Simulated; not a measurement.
Timings for SiNHSO: HF and r²SCAN

SiNHSO (SMILES N1=S2O[SiH]12) has 5 atoms, and is taken here as neutral and with spin multiplicity 1. A run at the r²SCAN-D4/def2-SVP level (69 basis functions) finished in 2.0 s, on 1 thread of an Arm Neoverse V1.

Neighbour distances include: Si–S 2.41 Å, S–O 1.70 Å, N–S 1.76 Å, Si–O 1.67 Å. Single points, run with an electronic-structure code. Each run used 1 thread of an Arm Neoverse V1.

Method     Basis                    Energy (hartree)  Wall time  Notes
r²SCAN-D4  def2-SVP (69 functions)  −817.73619        2.0 s      no search from other starts
HF         STO-3G (29 functions)    −806.81631        0.16 s

No cost ratio is given, since the runs differ in settings.

The r²SCAN-D4/def2-SVP run was launched with:
    dft run input.yaml --threads 1 --pin off --max-ram 2610MiB --events-out events.jsonl --progress --plain --runs-dir runs

Times are wall-clock times, each measured once on a shared host, where other jobs can slow it. The times of the program are those of a development build of December 2026. Unless noted, its times include a search for a lower state from other starts. The results hold for the settings shown, and need not be converged.
